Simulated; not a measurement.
# BSiNH7Cl at 2 levels of theory: results, times and hardware

BSiNH7Cl has 11 atoms, and is taken here as neutral and with spin multiplicity 1. A geometry optimisation at the PBE0/def2-SVP level (99 basis functions) needed 12 s, on 2 threads of an AMD EPYC 9R45 (Zen 5). Every run below took under a minute.

Neighbour distances at the start include: B–Cl 1.82 Å, Si–N 1.76 Å, Si–H 1.49 Å, N–H 1.02 to 1.03 Å. No bond of normal length joins BH2Cl and SiNH5, which come within 2.49 Å. Geometry optimisation, computed with an electronic-structure code. Settings: def2-SVP (99 functions). PBE0 took 12 s on 2 threads of an AMD EPYC 9R45 (Zen 5). Result: energy −832.89005 hartree, dipole 5.36 D.

Neighbour distances at the start include: B–Cl 1.75 Å, Si–N 1.75 Å, Si–H 1.50 to 1.51 Å, N–H 1.02 to 1.04 Å. No bond of normal length joins BH2Cl and SiNH5, which come within 1.87 Å. Geometry optimisation, run with an electronic-structure code. Settings: def2-SVP (99 functions). PBE-D4 took 43 s on 2 threads of an Arm Neoverse V1. Result: energy −832.80867 hartree, dipole 5.11 D.

The PBE0 run was launched with `dft run input.yaml --threads 2 --pin off --max-ram 3072MiB --backend cpu --events-out ev --progress --plain --runs-dir out`.

Times are wall-clock times, each measured once on a host shared with other jobs, which makes it rough. The times of the program are those of a development build of December 2026. Unless noted, its times include a search for a lower state from other starts. Results belong to these settings; their convergence is not shown here.
